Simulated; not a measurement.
# How long does CCSD(T) take for AlBSiNH4OF?

AlBSiNH4OF has 10 atoms, and is taken here as neutral and with spin multiplicity 1. A run at the CCSD(T)/def2-TZVPP level (264 basis functions) took 3.2 min, on 4 threads of an Arm Neoverse V2. Every run below took under five minutes.

Neighbour distances include: Al–Si 2.44 Å, Si–O 1.67 Å, Al–F 1.63 Å, Si–N 1.77 Å. Single points, run with an electronic-structure code. Hardware for each run: 4 threads of an Arm Neoverse V2.

| Method | Basis | Energy (hartree) | Correlation energy (hartree) | HOMO–LUMO gap (eV) | Dipole (D) | Wall time | Notes |
| --- | --- | --- | --- | --- | --- | --- | --- |
| LDA | def2-TZVPP (264 functions) | −785.23879 | – | 4.64 | – | 1.4 s |  |
| BLYP-D4 | def2-TZVPP (264 functions) | −789.33363 | – | 4.81 | – | 2.4 s |  |
| B97M-V | def2-TZVPP (264 functions) | −789.17234 | – | 5.32 | – | 9.0 s |  |
| r²SCAN-D4 | def2-TZVPP (264 functions) | −789.18918 | – | 5.57 | 0.37 | 5.5 s | also forces |
| HSE06-D4 | def2-TZVPP (264 functions) | −788.82769 | – | 6.29 | – | 3.5 s |  |
| LC-ωPBE | def2-TZVPP (264 functions) | −789.02681 | – | 12.02 | – | 2.8 s |  |
| PBE0-D4 | def2-TZVPP (264 functions) | −788.85251 | – | 7.06 | – | 3.3 s |  |
| B2PLYP | def2-TZVPP (264 functions) | −788.96662 | – | – | – | 6.0 s | 14 frozen orbitals |
| MP2 | def2-QZVPP (488 functions) | −788.07836 | −1.05169 | – | – | 25 s | 14 frozen orbitals |
| RPA@PBE | def2-TZVPP (264 functions) | −788.47513 | −1.55517 | – | – | 7.0 s | 14 frozen orbitals |
| CCSD(T) | def2-TZVPP (264 functions) | −788.03382 | −1.03642 | – | – | 3.2 min | 14 frozen orbitals |

At the same numerical settings on the same kind of machine, B2PLYP/def2-TZVPP took about 4.5 times as long as LDA/def2-TZVPP, RPA@PBE/def2-TZVPP about 5.2 times and CCSD(T)/def2-TZVPP about 140 times. No ratio to LDA/def2-TZVPP is drawn for r²SCAN-D4/def2-TZVPP or MP2/def2-QZVPP, since the runs differ in settings.

The CCSD(T)/def2-TZVPP run was launched with `dft run in.yaml --threads 4 --pin off --events-out ev --progress --plain --max-ram 10444MiB`.

Each time is the wall time of a single run on a host shared with other jobs, which makes it rough. The times of the program are those of a development build of December 2026. Unless noted, its times include a search for a lower state from other starts. The results hold for the settings shown, and need not be converged.
